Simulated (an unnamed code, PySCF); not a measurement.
# How long does PBE0 take for C3H10BNO?

C3H10BNO (SMILES CNB(C)OC) has 16 atoms, and is taken here as neutral and with spin multiplicity 1. An NMR calculation at the PBE0/6-311+G(2d,p) level (222 basis functions) needed 18 s in PySCF, on 1 thread of an AMD EPYC 9R45 (Zen 5).

Neighbour distances include: C–O 1.40 Å, C–N 1.44 Å, B–O 1.37 Å, B–N 1.40 Å. NMR calculation, computed with PySCF 2.14.0 (with in-house routines). Settings: 6-311+G(2d,p) (222 functions); density fitting. PBE0 took 18 s on 1 thread of an AMD EPYC 9R45 (Zen 5). Result: mean C shielding 162.3 ppm, mean H shielding 29.74 ppm, HOMO–LUMO gap 7.11 eV.

Neighbour distances at the start include: C–O 1.41 Å, C–N 1.42 Å, B–O 1.48 Å, B–N 1.52 Å. Geometry optimisation, computed with the unnamed code. Settings: STO-3G (40 functions); r²SCAN on 1 thread of an Intel Xeon Platinum 8488C (Sapphire Rapids). Result: energy −271.64077 hartree, dipole 2.36 D.

The r²SCAN/STO-3G run was launched with `dft run input.yaml --threads 1 --pin off --max-ram 2048MiB --backend cpu --events-out ev --progress --plain --runs-dir out`.

Each time is the wall time of a single run on a host shared with other jobs, which makes it rough. The unnamed code was a development build of December 2026. Results belong to these settings; their convergence is not shown here.
